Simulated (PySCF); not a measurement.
# The cost of calculations on Si2PNH8O

Si2PNH8O (SMILES N[SiH2]O[SiH2]P) has 13 atoms, and is taken here as neutral and with spin multiplicity 1. A run at the CCSD(T)/6-31G** level (122 basis functions) needed 1.7 min in PySCF, on 1 thread of an Intel Xeon at 2.7 GHz. Every run below took under five minutes.

Neighbour distances include: Si–P 2.25 Å, Si–O 1.61 to 1.63 Å, Si–N 1.72 Å, P–H 1.38 to 1.39 Å. Single points, computed with PySCF 2.14.0. Each run used 1 thread of an Intel Xeon at 2.7 GHz.

| Method | Basis | Energy (hartree) | Correlation energy (hartree) | HOMO–LUMO gap (eV) | Dipole (D) | Wall time | Notes |
| --- | --- | --- | --- | --- | --- | --- | --- |
| SVWN5 | aug-cc-pVDZ (199 functions) | −1050.60726 | – | 5.15 | 1.70 | 2.8 min | also forces |
| HF | def2-SVP (122 functions) | −1052.29602 | – | 13.95 | 1.97 | 22 s | also forces |
| B3LYP | 6-31G* (103 functions) | −1055.22266 | – | 7.33 | 2.06 | 69 s | Cartesian functions; also forces |
| CAM-B3LYP | def2-SVP (122 functions) | −1054.79535 | – | 10.27 | 1.94 | 1.7 min | also forces |
| PBE0 | def2-SVP (122 functions) | −1054.30743 | – | 7.91 | 2.02 | 63 s | also forces |
| B2PLYP | 6-31+G* (118 functions) | −1054.63013 | – | – | – | 54 s | 17 frozen orbitals |
| CCSD(T) | 6-31G** (122 functions) | −1053.36800 | −0.72415 | – | – | 1.7 min | 17 frozen orbitals |

With matching settings and hardware, PBE0/def2-SVP took about 2.9 times as long as HF/def2-SVP. No ratio to HF/def2-SVP is drawn for B3LYP/6-31G*, B2PLYP/6-31+G* or CCSD(T)/6-31G**, since the runs differ in settings.

The CCSD(T)/6-31G** run was launched with `OMP_NUM_THREADS=1 python input.py`.

Times are wall-clock times, each measured once on a host shared with other jobs, which makes it rough. The results hold for the settings shown, and need not be converged.
